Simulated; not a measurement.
# The cost of calculations on CH4O2S

CH4O2S has 8 atoms, and is taken here as neutral and with spin multiplicity 1. A run at the CCSD(T)/def2-TZVPP level (191 basis functions) needed 81 s, on 2 threads of an Arm Neoverse V1.

Neighbour distances include: C–S 1.75 Å, C–O 1.21 Å, S–H 1.36 Å, O–H 0.96 to 0.97 Å. No bond of normal length joins H2O and CH2OS, which come within 1.93 Å. Single points, run with an electronic-structure code. Each run used 2 threads of an Arm Neoverse V1.

| Method | Basis | Energy (hartree) | Correlation energy (hartree) | HOMO–LUMO gap (eV) | Wall time | Notes |
| --- | --- | --- | --- | --- | --- | --- |
| LDA | def2-TZVPP (191 functions) | −586.43613 | – | – | 1.3 s |  |
| PBE-D4 | def2-TZVPP (191 functions) | −588.88163 | – | – | 2.0 s |  |
| B97M-V | def2-TZVPP (191 functions) | −589.10223 | – | – | 9.5 s |  |
| r²SCAN-D4 | def2-TZVPP (191 functions) | −589.12888 | – | – | 4.4 s |  |
| HF | STO-3G (28 functions) | −580.51808 | – | – | 0.10 s |  |
| B3LYP-D4 | def2-TZVPP (191 functions) | −589.28175 | – | – | 2.9 s |  |
| PBE0-D4 | def2-TZVPP (191 functions) | −588.90719 | – | 6.93 | 3.2 s |  |
| ωB97M-V | def2-TZVPP (191 functions) | −589.16174 | – | – | 11 s |  |
| B2PLYP | def2-TZVPP (191 functions) | −588.99335 | – | – | 7.0 s | 8 frozen orbitals |
| MP2 | def2-QZVPP (361 functions) | −588.46303 | −0.90088 | – | 19 s | 8 frozen orbitals |
| RPA@PBE | def2-TZVPP (191 functions) | −588.80799 | −1.32120 | – | 6.5 s | 8 frozen orbitals |
| CCSD(T) | def2-TZVPP (191 functions) | −588.43771 | −0.89571 | – | 81 s | 8 frozen orbitals |

On like hardware and at like settings, B2PLYP/def2-TZVPP took about 3.6 times as long as PBE-D4/def2-TZVPP, RPA@PBE/def2-TZVPP about 3.3 times and CCSD(T)/def2-TZVPP about 41 times. No ratio to PBE-D4/def2-TZVPP is drawn for MP2/def2-QZVPP, since the runs differ in settings.

The CCSD(T)/def2-TZVPP run was launched with `dft run in.yaml --threads 2 --pin off --events-out ev --progress --plain --max-ram 4352MiB`.

Times are wall-clock times, each measured once on a shared host, where other jobs can slow it. The program was a development build of December 2026, and later builds may differ in speed. Unless noted, its times include a search for a lower state from other starts. Results belong to these settings; their convergence is not shown here.
